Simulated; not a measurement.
# The cost of calculations on SiSbH2F

SiSbH2F (SMILES F[SiH]=[SbH]) has 5 atoms, and is taken here as neutral and with spin multiplicity 3, which need not be its ground state. A run at the PBE0/def2-TZVPD level (157 basis functions) needed 11 s, on 1 thread of an Intel Xeon Platinum 8259CL (Cascade Lake).

Neighbour distances: Si–Sb 2.37 Å, Si–F 1.62 Å, Sb–H 1.73 Å, Si–H 1.49 Å. Single point, computed with an electronic-structure code. Settings: def2-TZVPD (157 functions); unrestricted; core potential. PBE0 took 11 s on 1 thread of an Intel Xeon Platinum 8259CL (Cascade Lake). Result: energy −630.59505 hartree.

Another geometry was used too. Neighbour distances: Si–Sb 2.40 Å, Si–F 1.62 Å, Sb–H 1.70 Å, Si–H 1.45 Å. Single point, run with an electronic-structure code. Settings: def2-SVP (68 functions); unrestricted; no search from other starts; core potential. r²SCAN-D4 took 3.6 s on 1 thread of an Intel Xeon Platinum 8259CL (Cascade Lake). Result: energy −630.58607 hartree.

The PBE0/def2-TZVPD run was launched with `dft run input.yaml --threads 1 --pin off --max-ram 2610MiB --events-out events.jsonl --progress --plain --runs-dir runs`.

Times are wall-clock times, each measured once on a host shared with other jobs, which makes it rough. The times of the program are those of a development build of December 2026. Unless noted, its times include a search for a lower state from other starts. The results hold for the settings shown, and need not be converged.
